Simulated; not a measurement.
The cost of calculations on C2H4Mg

C2H4Mg has 7 atoms, and is taken here as neutral and with spin multiplicity 1. A run at the r²SCAN-D4/def2-SVP level (66 basis functions) needed 0.89 s, on 1 thread of an Intel Xeon 6975P-C (Granite Rapids). Every run below took under ten seconds.

Neighbour distances: Mg–C 2.37 Å, C–C 1.37 Å, C–H 1.08 to 1.09 Å. Single points, run with an electronic-structure code. Hardware for each run: 1 thread of an Intel Xeon 6975P-C (Granite Rapids).

Method     Basis                    Energy (hartree)  HOMO–LUMO gap (eV)  Wall time  Notes
r²SCAN-D4  def2-SVP (66 functions)  −278.42041        1.84                0.89 s     no search from other starts
HF         STO-3G (23 functions)    −274.06959        –                   0.08 s

No ratio is drawn from the two times, since the runs differ in settings.

The r²SCAN-D4/def2-SVP run was launched with:
    dft run input.yaml --threads 1 --pin off --max-ram 2610MiB --events-out events.jsonl --progress --plain --runs-dir runs

Each time is the wall time of a single run on a shared host, where other jobs can slow it. The program was a development build of December 2026, and later builds may differ in speed. Unless noted, its times include a search for a lower state from other starts. The results hold for the settings shown, and need not be converged.
